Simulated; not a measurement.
# How long does CCSD(T) take for C2H7FOSi3?

C2H7FOSi3 (SMILES O=C[SiH]1C[SiH2][SiH]1F) has 14 atoms, and is taken here as neutral and with spin multiplicity 1. A run at the CCSD(T)/def2-SVP level (145 basis functions) needed 25 s, on 4 threads of an Arm Neoverse V1.

Neighbour distances include: Si–Si 2.38 Å, Si–F 1.64 Å, Si–C 1.91 to 1.93 Å, C–O 1.21 Å. Single points, run with an electronic-structure code. Hardware for each run: 4 threads of an Arm Neoverse V1.
- MP2 (def2-TZVPP, 348 functions; 19 frozen orbitals): 11 s; energy −1122.23782 hartree, correlation energy −1.15968 hartree
- CCSD(T) (def2-SVP, 145 functions; 19 frozen orbitals): 25 s; energy −1121.47024 hartree, correlation energy −1.01308 hartree

No cost ratio is given, since the runs differ in settings.

Another geometry was used too. Neighbour distances include: Si–Si 2.34 to 2.35 Å, Si–F 1.63 Å, Si–C 1.91 to 1.94 Å, C–O 1.21 Å. Single point, computed with an electronic-structure code. Settings: def2-SVP (145 functions); no search from other starts. r²SCAN-D4 took 2.5 s on 4 threads of an Arm Neoverse V1. Result: energy −1123.31350 hartree.

The CCSD(T)/def2-SVP run was launched with `dft run input.yaml --threads 4 --pin off --max-ram 7830MiB --events-out events.jsonl --progress --plain --runs-dir runs`.

Each time is the wall time of a single run on a host shared with other jobs, which makes it rough. The times of the program are those of a development build of December 2026. Unless noted, its times include a search for a lower state from other starts. The results hold for the settings shown, and need not be converged.
